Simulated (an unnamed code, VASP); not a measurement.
# HgPb2Sb2: results and run times by method

The system is a crystal of composition HgPb2Sb2. A relaxation of cell and atoms at the r²SCAN+rVV10 level (5 atoms, 8×8×8 k mesh) needed 5.7 min in the unnamed code, on 2 threads of an Arm Neoverse V1.

Starting cell: 5 atoms, space group I4/mmm, edges of 8.291 Å, angles of 148°, 148° and 45.8°, 31.83 Å³ per atom. Relaxation of cell and atoms, run with the unnamed code. Settings: plane waves to 500 eV with PAW; an 8×8×8 k mesh; no spin polarisation. r²SCAN+rVV10 took 5.7 min on 2 threads of an Arm Neoverse V1. Result: relaxed volume 33.10 Å³/atom, no gap.

The cell is the same as at the start above. Single point with forces and stress, run with VASP 6.6.1. Settings: plane waves to 500 eV with PAW (Hg, Pb_d, Sb); a 6×6×6 k mesh; no spin polarisation; PBEsol. Result: no gap, pressure 0.0 GPa.

The r²SCAN+rVV10 run was launched with `dft run input.yaml --threads 2 --pin off --max-ram 2211MiB --backend cpu --events-out ev --progress --plain --runs-dir out`.

Times are wall-clock times, each measured once on a shared host, where other jobs can slow it. The times of the unnamed code are those of a development build of December 2026. Results belong to these settings; their convergence is not shown here.
